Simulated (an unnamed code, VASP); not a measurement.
What PBE and r²SCAN cost for HfSb3

The system is a crystal of composition HfSb3. A run at the r²SCAN level (4 atoms, 7×7×7 k mesh) took 2.1 min in VASP, with 1 MPI rank on an AMD EPYC 7R13 (Zen 3).

Starting cell: 4 atoms, space group Pm-3m, edges of 5.070 Å, angles of 90°, 32.58 Å³ per atom. Relaxation of cell and atoms, computed with the unnamed code. Settings: plane waves to 420 eV with PAW; a 4×4×4 k mesh; no spin polarisation; PBE. Result: relaxed volume 42.27 Å³/atom, no gap.

Another cell: 4 atoms, space group Pm-3m, edges of 4.603 Å, angles of 90°, 24.39 Å³ per atom. Single point, computed with VASP 6.6.1. Settings: plane waves to 550 eV with PAW (Hf_pv, Sb); a 7×7×7 k mesh; no spin polarisation. r²SCAN took 2.1 min with 1 MPI rank on an AMD EPYC 7R13 (Zen 3). Result: no gap, pressure 1.5 GPa.

The time of r²SCAN includes a first step with PBE, which took 25 s. A busy host probably lengthened the run of r²SCAN.

Each step of the r²SCAN run was launched with:
    mpirun -np 1 vasp_std > vasp.out

Times are wall-clock times, each measured once on a shared host, where other jobs can slow it. The results hold for the settings shown, and need not be converged.
